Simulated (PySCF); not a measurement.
# C6H14O at 2 levels of theory: results, times and hardware

C6H14O (SMILES CCCCCOC) has 21 atoms, and is taken here as neutral and with spin multiplicity 1. An NMR calculation at the PBE0/pcSseg-1 level (189 basis functions) took 27 s in PySCF, on 1 thread of an Arm Neoverse V1.

Neighbour distances: C–O 1.40 to 1.41 Å, C–C 1.52 to 1.53 Å, C–H 1.09 to 1.10 Å. NMR calculations, run with PySCF 2.14.0 (with in-house routines). Settings: pcSseg-1 (189 functions); density fitting. Each one ran with 1 thread of an Arm Neoverse V1.

| Method | Mean C shielding (ppm) | Mean H shielding (ppm) | HOMO–LUMO gap (eV) | Wall time |
| --- | --- | --- | --- | --- |
| KT2 | 142.1 | 29.52 | 6.43 | 40 s |
| PBE0 | 144.4 | 29.68 | 8.78 | 27 s |

With matching settings and hardware, PBE0 took about 0.68 times as long as KT2. A ratio under one can come from fewer iterations or a quieter host.

Times are wall-clock times, each measured once on a host shared with other jobs, which makes it rough. Results belong to these settings; their convergence is not shown here.
